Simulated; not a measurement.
# CHAlLiSi: results and run times by method

CHAlLiSi (SMILES [Li][Al][C]#[SiH]) has 5 atoms, and is taken here as neutral and with spin multiplicity 2. A run at the CCSD(T)/def2-TZVPP level (148 basis functions) needed 61 s, on 2 threads of an Arm Neoverse V1. Every run below took under five minutes.

Neighbour distances: Si–C 1.70 Å, Al–C 1.81 Å, Li–Al 2.58 Å, Si–H 1.52 Å. Single points, computed with an electronic-structure code. Settings: def2-TZVPP (148 functions); unrestricted. Hardware for each run: 2 threads of an Arm Neoverse V1.
- PBE-D4: 6.5 s; energy −577.69355 hartree
- r²SCAN-D4: 12 s; energy −577.96000 hartree
- B3LYP-D4: 5.5 s; energy −578.09832 hartree
- PBE0-D4: 6.0 s; energy −577.73755 hartree
- ωB97M-V: 18 s; energy −577.97512 hartree
- CCSD(T) (11 frozen orbitals): 61 s; energy −577.04832 hartree, correlation energy −0.41031 hartree

No ratio to PBE-D4 is drawn for the higher levels, because of different settings or searches for a lower state. The T1 diagnostic reaches 0.058, so coupled cluster is less dependable here than usual.

The CCSD(T) run was launched with `dft run in.yaml --threads 2 --pin off --events-out ev --progress --plain --max-ram 4352MiB`.

Each time is the wall time of a single run on a host shared with other jobs, which makes it rough. The program was a development build of December 2026, and later builds may differ in speed. Unless noted, its times include a search for a lower state from other starts. The results hold for the settings shown, and need not be converged.
